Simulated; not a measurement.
# CH4BNS at 6 levels of theory: results, times and hardware

CH4BNS has 8 atoms, and is taken here as neutral and with spin multiplicity 1. A run at the CCSD(T)/def2-TZVPP level (191 basis functions) needed 72 s, on 2 threads of an Arm Neoverse V1. Every run below took under five minutes.

Neighbour distances include: B–S 1.69 Å, C–N 1.27 Å, B–N 1.58 Å, N–H 1.02 Å. Single points, computed with an electronic-structure code. Settings: def2-TZVPP (191 functions). Each one ran with 2 threads of an Arm Neoverse V1.

| Method | Energy (hartree) | Correlation energy (hartree) | HOMO–LUMO gap (eV) | Wall time | Notes |
| --- | --- | --- | --- | --- | --- |
| PBE-D4 | −518.03928 | – | – | 3.1 s |  |
| r²SCAN-D4 | −518.26585 | – | – | 6.5 s |  |
| B3LYP-D4 | −518.40068 | – | – | 4.2 s |  |
| PBE0-D4 | −518.08009 | – | 2.70 | 3.3 s |  |
| ωB97M-V | −518.28883 | – | – | 12 s |  |
| CCSD(T) | −517.63012 | −0.70854 | – | 72 s | 8 frozen orbitals |

At the same numerical settings on the same kind of machine, r²SCAN-D4 took about 2.1 times as long as PBE-D4, ωB97M-V about 3.7 times and CCSD(T) about 23 times.

The CCSD(T) run was launched with `dft run in.yaml --threads 2 --pin off --events-out ev --progress --plain --max-ram 4352MiB`.

Each time is the wall time of a single run on a shared host, where other jobs can slow it. The times of the program are those of a development build of December 2026. Unless noted, its times include a search for a lower state from other starts. The results hold for the settings shown, and need not be converged.
